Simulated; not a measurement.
# Timings for Na3S2: PBE, CCSD(T) and more

Na3S2 has 5 atoms, and is taken here as neutral and with spin multiplicity 2. A run at the CCSD(T)/def2-TZVP level (170 basis functions) needed 8.2 min, on 4 threads of an Arm Neoverse V2, building on an earlier run.

Neighbour distances: Na–S 2.45 to 2.65 Å, Na–Na 3.14 Å. Single points, computed with an electronic-structure code. Settings: unrestricted; no search from other starts. Hardware for each run: 4 threads of an Arm Neoverse V2.

| Method | Basis | Energy (hartree) | Correlation energy (hartree) | Dipole (D) | Wall time | Notes |
| --- | --- | --- | --- | --- | --- | --- |
| PBE-D4 | def2-TZVP (170 functions) | −1282.71838 | – | 9.73 | 4.2 s | started from an earlier run; also forces |
| r²SCAN-D4 | def2-TZVP (170 functions) | −1283.26627 | – | – | 19 s | started from an earlier run |
| HF | STO-3G (45 functions) | −1265.85445 | – | – | 0.20 s |  |
| CAM-B3LYP-D4 | def2-TZVP (170 functions) | −1283.40727 | – | – | 12 s | started from an earlier run |
| PBE0-D4 | def2-TZVP (170 functions) | −1282.82579 | – | – | 10 s | started from an earlier run |
| r²SCAN0-D4 | def2-TZVP (170 functions) | −1283.23761 | – | – | 22 s | started from an earlier run |
| RPA@PBE | def2-TZVP (170 functions) | −1282.07361 | −1.34086 | – | 6.0 s | 13 frozen orbitals; started from an earlier run |
| CCSD(T) | def2-TZVP (170 functions) | −1281.69980 | −0.91116 | – | 8.2 min | 13 frozen orbitals; started from an earlier run |

No ratio to PBE-D4/def2-TZVP is drawn for the higher levels, since the runs differ in settings.

The CCSD(T)/def2-TZVP run was launched with `dft run in.yaml --threads 4 --pin off --events-out ev --progress --plain --max-ram 4787MiB`.

Each time is the wall time of a single run on a shared host, where other jobs can slow it. The times of the program are those of a development build of December 2026. The results hold for the settings shown, and need not be converged.
